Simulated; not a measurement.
# How long does r²SCAN take for Si4H8F?

Si4H8F (SMILES F[Si+]([SiH3])[SiH2][SiH3]) has 13 atoms, and is taken here with a charge of +1 and with spin multiplicity 1. A run at the r²SCAN-D4/def2-SVP level (126 basis functions) finished in 3.3 s, on 2 threads of an Arm Neoverse V2. Every run below took under ten seconds.

Neighbour distances: Si–Si 2.37 to 2.39 Å, Si–F 1.61 Å, Si–H 1.46 to 1.48 Å. Single points, computed with an electronic-structure code. Hardware for each run: 2 threads of an Arm Neoverse V2.
- r²SCAN-D4 (def2-SVP, 126 functions; no search from other starts): 3.3 s; energy −1261.75670 hartree, HOMO–LUMO gap 3.12 eV
- HF (STO-3G, 49 functions): 0.24 s; energy −1244.97892 hartree

No cost ratio is given, since the runs differ in settings.

The r²SCAN-D4/def2-SVP run was launched with `dft run input.yaml --threads 2 --pin off --max-ram 4350MiB --events-out events.jsonl --progress --plain --runs-dir runs`.

Each time is the wall time of a single run on a shared host, where other jobs can slow it. The times of the program are those of a development build of December 2026. Unless noted, its times include a search for a lower state from other starts. The results hold for the settings shown, and need not be converged.
